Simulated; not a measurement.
Li4Al at 3 levels of theory: results, times and hardware

Li4Al has 5 atoms, and is taken here with a charge of +1 and with spin multiplicity 3, which need not be its ground state. A run at the PBE0-D4/def2-TZVP level (93 basis functions) needed 2.3 s, on 4 threads of an Arm Neoverse V2. Every run below took under ten seconds.

Neighbour distances: Li–Al 2.66 to 2.76 Å, Li–Li 2.92 to 3.19 Å. Single points, run with an electronic-structure code. Settings: def2-TZVP (93 functions); unrestricted; no search from other starts. Each one ran with 4 threads of an Arm Neoverse V2.

Method     Energy (hartree)  Wall time  Notes
PBE-D4     −272.08108        1.8 s      started from an earlier run
r²SCAN-D4  −272.25882        4.4 s      started from an earlier run
PBE0-D4    −272.11851        2.3 s

No ratio to PBE-D4 is drawn for r²SCAN-D4 or PBE0-D4, because of different settings or a start from an earlier run.

The PBE0-D4 run was launched with:
    dft run in.yaml --threads 4 --pin off --events-out ev --progress --plain --max-ram 3916MiB

Each time is the wall time of a single run on a host shared with other jobs, which makes it rough. The times of the program are those of a development build of December 2026. Results belong to these settings; their convergence is not shown here.
